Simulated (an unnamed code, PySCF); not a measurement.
CH8GaNSi: results and run times by method

CH8GaNSi (SMILES C[SiH2][GaH][NH2]) has 12 atoms, and is taken here as neutral and with spin multiplicity 1. A run at the CCSD(T)/def2-TZVPP level (264 basis functions) finished in 3.8 min in the unnamed code, on 4 threads of an Arm Neoverse V1.

Neighbour distances include: Ga–Si 2.41 Å, Ga–N 1.82 Å, Si–C 1.88 Å, Ga–H 1.57 Å. Single points, computed with the unnamed code. Each one ran with 4 threads of an Arm Neoverse V1.

Method      Basis                       Energy (hartree)  Correlation energy (hartree)  HOMO–LUMO gap (eV)  Dipole (D)  Wall time  Notes
LDA         def2-TZVPP (264 functions)  −2307.03143       –                             4.19                –           1.6 s
revPBE-D4   def2-TZVPP (264 functions)  −2311.88610       –                             4.25                –           2.6 s
B97M-V      def2-TZVPP (264 functions)  −2311.64422       –                             4.54                –           11 s
r²SCAN-D4   def2-TZVPP (264 functions)  −2312.00081       –                             4.66                0.70        6.0 s      also forces
HSE06-D4    def2-TZVPP (264 functions)  −2311.59426       –                             5.46                –           4.3 s
PBE0-D4     def2-TZVPP (264 functions)  −2311.60797       –                             6.22                –           3.8 s
r²SCANh-D4  def2-TZVPP (264 functions)  −2311.98417       –                             5.41                –           6.5 s
B2PLYP      def2-TZVPP (264 functions)  −2311.51992       –                             –                   –           6.5 s      16 frozen orbitals
MP2         def2-QZVPP (513 functions)  −2310.32692       −1.04110                      –                   –           30 s       16 frozen orbitals
RPA@PBE     def2-TZVPP (264 functions)  −2310.44164       −1.27696                      –                   –           8.0 s      16 frozen orbitals
CCSD(T)     def2-TZVPP (264 functions)  −2310.06126       −0.82973                      –                   –           3.8 min    16 frozen orbitals

With matching settings and hardware, B2PLYP/def2-TZVPP took about 4.2 times as long as LDA/def2-TZVPP, RPA@PBE/def2-TZVPP about 5.1 times and CCSD(T)/def2-TZVPP about 150 times. No ratio to LDA/def2-TZVPP is drawn for r²SCAN-D4/def2-TZVPP or MP2/def2-QZVPP, since the runs differ in settings.

Another geometry was used too. Neighbour distances include: Ga–Si 2.40 Å, Ga–N 1.83 Å, Si–C 1.91 Å, Ga–H 1.60 Å. Single points, run with PySCF 2.14.0. Each one ran with 1 thread of an Intel Xeon at 2.7 GHz.

Method   Basis                     Energy (hartree)  Correlation energy (hartree)  HOMO–LUMO gap (eV)  Dipole (D)  Notes
HF       def2-SVP (118 functions)  −2308.76439       –                             11.84               0.50        also forces
PBE0     def2-SVP (118 functions)  −2311.13561       –                             6.17                0.69        also forces
MP2      pcseg-1 (113 functions)   −2309.36563       −0.49677                      –                   –           16 frozen orbitals; also forces
CCSD(T)  6-31G (74 functions)      −2309.26284       −0.50624                      –                   –           16 frozen orbitals

The CCSD(T)/def2-TZVPP run was launched with:
    dft run in.yaml --threads 4 --pin off --events-out ev --progress --plain --max-ram 10444MiB

Each time is the wall time of a single run on a shared host, where other jobs can slow it. The times of the unnamed code are those of a development build of December 2026. Unless noted, its times include a search for a lower state from other starts. Results belong to these settings; their convergence is not shown here.
